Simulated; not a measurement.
The cost of calculations on Mo20N2

The system is a slab of composition Mo20N2. A run at the r²SCAN level (22 atoms, 5×5×1 k mesh) took 7.0 s, on one NVIDIA H100 GPU and 2 threads of an AMD EPYC 7R13 (Zen 3).

Cell: 22 atoms, edges of 6.300, 6.300 and 22.800 Å, angles of 90°. Single points with forces, run with an electronic-structure code. Settings: a 5×5×1 k mesh; no spin polarisation. Each run used one NVIDIA H100 GPU and 2 threads of an AMD EPYC 7R13 (Zen 3).

Method  Basis        Gap (eV)  Largest force (eV/Å)  Wall time
LDA     PAW, 420 eV  none      1.796                 4.5 s
PBE     PAW, 420 eV  none      1.827                 4.1 s
r²SCAN  PAW, 500 eV  none      1.998                 7.0 s

No ratio to PBE is drawn for r²SCAN, since the runs differ in settings. The forces show that the atoms are well away from equilibrium.

Each time is the wall time of a single run on a host shared with other jobs, which makes it rough. Other jobs may have used the GPU too. The program was a development build of December 2026, and later builds may differ in speed. The results hold for the settings shown, and need not be converged.
